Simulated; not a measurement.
# C2HClSi at 11 levels of theory: results, times and hardware

C2HClSi has 5 atoms, and is taken here as neutral and with spin multiplicity 1. A run at the CCSD(T)/def2-SVP level (69 basis functions) took 1.4 s, on 1 thread of an Arm Neoverse V2. Every run below took under ten seconds.

Neighbour distances: Si–Cl 2.09 Å, Si–C 1.86 Å, C–C 1.22 Å, C–H 1.08 Å. Single points, computed with an electronic-structure code. Settings: def2-SVP (69 functions). Each run used 1 thread of an Arm Neoverse V2.

| Method | Energy (hartree) | Correlation energy (hartree) | Wall time | Notes |
| --- | --- | --- | --- | --- |
| PBE | −825.71692 | – | 0.97 s |  |
| SVWN5 | −822.80496 | – | 0.54 s |  |
| r²SCAN | −826.04580 | – | 2.1 s |  |
| HF | −824.40360 | – | 0.38 s |  |
| B3LYP | −826.18601 | – | 1.2 s |  |
| PBE0-D4 | −825.78566 | – | 1.2 s |  |
| ωB97M-V | −826.09061 | – | 6.0 s |  |
| B2PLYP | −825.79969 | – | 2.0 s | 12 frozen orbitals |
| MP2 | −824.85637 | −0.45277 | 0.52 s | 12 frozen orbitals |
| RPA@PBE | −825.10839 | −0.73924 | 1.6 s | 12 frozen orbitals |
| CCSD(T) | −824.91002 | −0.50642 | 1.4 s | 12 frozen orbitals |

With matching settings and hardware, ωB97M-V took about 2.9 times as long as r²SCAN, and RPA@PBE about 0.75 times. A ratio under one can come from fewer iterations or a quieter host. No ratio to r²SCAN is drawn for B2PLYP, MP2 or CCSD(T), because of different settings or a very short run. MP2 gives 89 % of the correlation energy of CCSD(T).

The CCSD(T) run was launched with `dft run input.yaml --threads 1 --pin off --max-ram 3480MiB --events-out events.jsonl --progress --plain --runs-dir runs`.

Times are wall-clock times, each measured once on a host shared with other jobs, which makes it rough. The times of the program are those of a development build of December 2026. Unless noted, its times include a search for a lower state from other starts. The results hold for the settings shown, and need not be converged.
